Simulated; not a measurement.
# How long does B3LYP take for C5H8O?

C5H8O has 14 atoms, and is taken here with a charge of +1 and with spin multiplicity 2. A run at the B3LYP/6-31G* level (106 basis functions) needed 12 s, on 1 thread of an AMD EPYC 9R45 (Zen 5). Every run below took under a minute.

Neighbour distances: C–O 1.21 Å, C–C 1.48 to 1.51 Å, C–H 1.08 to 1.09 Å. Single points, run with an electronic-structure code. Settings: unrestricted. Each run used 1 thread of an AMD EPYC 9R45 (Zen 5).
- HF (3-21G, 70 functions): 1.6 s; energy −267.02918 hartree
- B3LYP (6-31G*, 106 functions): 12 s; energy −270.20683 hartree

No cost ratio is given, since the runs differ in settings.

The B3LYP/6-31G* run was launched with `dft run input.yaml --threads 1 --pin off --max-ram 3480MiB --events-out events.jsonl --progress --plain --runs-dir runs`.

Times are wall-clock times, each measured once on a shared host, where other jobs can slow it. The program was a development build of December 2026, and later builds may differ in speed. Unless noted, its times include a search for a lower state from other starts. Results belong to these settings; their convergence is not shown here.
